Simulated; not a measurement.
# Na6Pt: results and run times by method

Na6Pt has 7 atoms, and is taken here with a charge of −1 and with spin multiplicity 2. A run at the RPA@PBE/def2-TZVPD level (253 basis functions) took 37 s, on 4 threads of an Arm Neoverse V2, building on an earlier run. Every run below took under five minutes.

Neighbour distances: Na–Pt 2.76 to 2.78 Å, Na–Na 3.48 to 3.74 Å. Single points, run with an electronic-structure code. Settings: def2-TZVPD (253 functions); unrestricted; no search from other starts; core potential; started from an earlier run. Each run used 4 threads of an Arm Neoverse V2.

| Method | Energy (hartree) | Correlation energy (hartree) | Wall time | Notes |
| --- | --- | --- | --- | --- |
| PBE-D4 | −1092.62141 | – | 18 s | also forces |
| r²SCAN-D4 | −1093.11223 | – | 2.1 min |  |
| BHLYP-D4 | −1093.02264 | – | 1.8 min |  |
| CAM-B3LYP-D4 | −1093.10939 | – | 38 s |  |
| PBE0-D4 | −1092.63020 | – | 99 s |  |
| MP2 | −1091.16558 | −1.55635 | 36 s | 6 frozen orbitals |
| RPA@PBE | −1091.81509 | −2.27582 | 37 s | 6 frozen orbitals |

No ratio to PBE-D4 is drawn for the higher levels, since the runs differ in settings. The highest filled level lies above zero in at least one run, where the extra charge is then held only by the finite basis. ⟨S²⟩ of the unrestricted determinant reaches 2.01, against 0.75 for a pure spin state.

The RPA@PBE run was launched with `dft run in.yaml --threads 4 --pin off --events-out ev --progress --plain --max-ram 4787MiB`.

Times are wall-clock times, each measured once on a host shared with other jobs, which makes it rough. The times of the program are those of a development build of December 2026. The results hold for the settings shown, and need not be converged.
